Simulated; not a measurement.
# What PBE and PBE0 cost for B13

B13 has 13 atoms, and is taken here as neutral and with spin multiplicity 2. A run at the PBE0-D4/def2-TZVP level (403 basis functions) finished in 56 s, on 4 threads of an Arm Neoverse V2. Every run below took under a minute.

Neighbour distances: B–B 1.57 to 1.77 Å. Single points, computed with an electronic-structure code. Settings: def2-TZVP (403 functions); unrestricted; no search from other starts. Each one ran with 4 threads of an Arm Neoverse V2.
- PBE-D4 (started from an earlier run): 20 s; energy −322.37024 hartree
- r²SCAN-D4 (started from an earlier run): 41 s; energy −322.64563 hartree
- PBE0-D4: 56 s; energy −322.40444 hartree

No ratio to PBE-D4 is drawn for r²SCAN-D4 or PBE0-D4, because of different settings or a start from an earlier run.

The PBE0-D4 run was launched with `dft run in.yaml --threads 4 --pin off --events-out ev --progress --plain --max-ram 6963MiB`.

Times are wall-clock times, each measured once on a host shared with other jobs, which makes it rough. The times of the program are those of a development build of December 2026. The results hold for the settings shown, and need not be converged.
